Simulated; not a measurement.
# Timings for CoSbH4: PBE and r²SCAN

The system is a crystal of composition CoSbH4. A run at the r²SCAN level (6 atoms, 12×12×4 k mesh) needed 25 s, on 1 thread of an Intel Xeon at 2.7 GHz. Every run below took under five minutes.

Cell: 6 atoms, space group P4/mmm, edges of 2.754, 2.754 and 9.121 Å, angles of 90°, 11.53 Å³ per atom. Single points with forces and stress, computed with an electronic-structure code. Settings: a 12×12×4 k mesh; no spin polarisation. Hardware for each run: 1 thread of an Intel Xeon at 2.7 GHz.
- PBE (plane waves to 420 eV with PAW; also bands on a path, DOS, Bader charges, populations and fields on a grid): 2.1 min; no gap, pressure 0.0 GPa, largest force 0.002 eV/Å
- r²SCAN (plane waves to 500 eV with PAW): 25 s; no gap, pressure −2.2 GPa, largest force 0.126 eV/Å

No ratio is drawn from the two times, since the runs differ in settings.

The r²SCAN run was launched with `dft run input.yaml --threads 1 --pin off --max-ram 2560MiB --backend cpu --events-out ev --progress --plain --runs-dir out`.

Times are wall-clock times, each measured once on a shared host, where other jobs can slow it. The times of the program are those of a development build of December 2026. The results hold for the settings shown, and need not be converged.
